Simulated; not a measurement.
# B2SiNH6F: results and run times by method

B2SiNH6F (SMILES B[SiH2]B(N)F) has 11 atoms, and is taken here as neutral and with spin multiplicity 1. A run at the CCSD(T)/def2-TZVPP level (250 basis functions) took 1.7 min, on 4 threads of an Arm Neoverse V2. Every run below took under five minutes.

Neighbour distances include: B–Si 2.00 to 2.04 Å, B–F 1.34 Å, B–N 1.39 Å, Si–H 1.49 Å. Single points, run with an electronic-structure code. Each one ran with 4 threads of an Arm Neoverse V2.

| Method | Basis | Energy (hartree) | Correlation energy (hartree) | HOMO–LUMO gap (eV) | Dipole (D) | Wall time | Notes |
| --- | --- | --- | --- | --- | --- | --- | --- |
| LDA | def2-TZVPP (250 functions) | −494.69721 | – | 3.29 | – | 1.0 s |  |
| BLYP-D4 | def2-TZVPP (250 functions) | −497.50587 | – | 3.48 | – | 1.6 s |  |
| B97M-V | def2-TZVPP (250 functions) | −497.45495 | – | 3.95 | – | 7.5 s |  |
| r²SCAN-D4 | def2-TZVPP (250 functions) | −497.41652 | – | 3.98 | 2.46 | 3.4 s | also forces |
| HSE06-D4 | def2-TZVPP (250 functions) | −497.18147 | – | 4.79 | – | 2.3 s |  |
| PBE0-D4 | def2-TZVPP (250 functions) | −497.19951 | – | 5.57 | – | 2.1 s |  |
| r²SCANh-D4 | def2-TZVPP (250 functions) | −497.40607 | – | 4.75 | – | 3.6 s |  |
| B2PLYP | def2-TZVPP (250 functions) | −497.27852 | – | – | – | 4.3 s | 9 frozen orbitals |
| MP2 | def2-QZVPP (478 functions) | −496.70725 | −0.84088 | – | – | 15 s | 9 frozen orbitals |
| RPA@PBE | def2-TZVPP (250 functions) | −497.10970 | −1.32244 | – | – | 4.2 s | 9 frozen orbitals |
| CCSD(T) | def2-TZVPP (250 functions) | −496.70629 | −0.85818 | – | – | 1.7 min | 9 frozen orbitals |

With matching settings and hardware, B2PLYP/def2-TZVPP took about 4.3 times as long as LDA/def2-TZVPP, RPA@PBE/def2-TZVPP about 4.2 times and CCSD(T)/def2-TZVPP about 100 times. No ratio to LDA/def2-TZVPP is drawn for r²SCAN-D4/def2-TZVPP or MP2/def2-QZVPP, since the runs differ in settings.

The CCSD(T)/def2-TZVPP run was launched with `dft run in.yaml --threads 4 --pin off --events-out ev --progress --plain --max-ram 10444MiB`.

Each time is the wall time of a single run on a shared host, where other jobs can slow it. The program was a development build of December 2026, and later builds may differ in speed. Unless noted, its times include a search for a lower state from other starts. Results belong to these settings; their convergence is not shown here.
